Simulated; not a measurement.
# TiWMo2 at 2 levels of theory: results, times and hardware

The system is a crystal of composition TiWMo2. A relaxation of cell and atoms at the r²SCAN level (4 atoms, 12×12×12 k mesh) finished in 35 s, on 1 thread of an Intel Xeon 6975P-C (Granite Rapids).

Starting cell: 4 atoms, space group Fm-3m, edges of 4.459 Å, angles of 60°, 15.67 Å³ per atom. Relaxations of cell and atoms, computed with an electronic-structure code. Settings: a 12×12×12 k mesh; no spin polarisation.

| Method | Basis | Relaxed volume (Å³/atom) | Gap (eV) | Wall time | Hardware |
| --- | --- | --- | --- | --- | --- |
| PBE | PAW, 420 eV | 15.81 | none | 33 s | 1 thread, Arm Neoverse V1 |
| r²SCAN | PAW, 500 eV | 15.63 | none | 35 s | 1 thread, Intel Xeon 6975P-C (Granite Rapids) |

No ratio is drawn from the two times, since the runs differ in hardware and settings.

The r²SCAN run was launched with `dft run input.yaml --threads 1 --pin off --max-ram 2560MiB --backend cpu --events-out ev --progress --plain --runs-dir out`.

Times are wall-clock times, each measured once on a host shared with other jobs, which makes it rough. The program was a development build of December 2026, and later builds may differ in speed. Results belong to these settings; their convergence is not shown here.
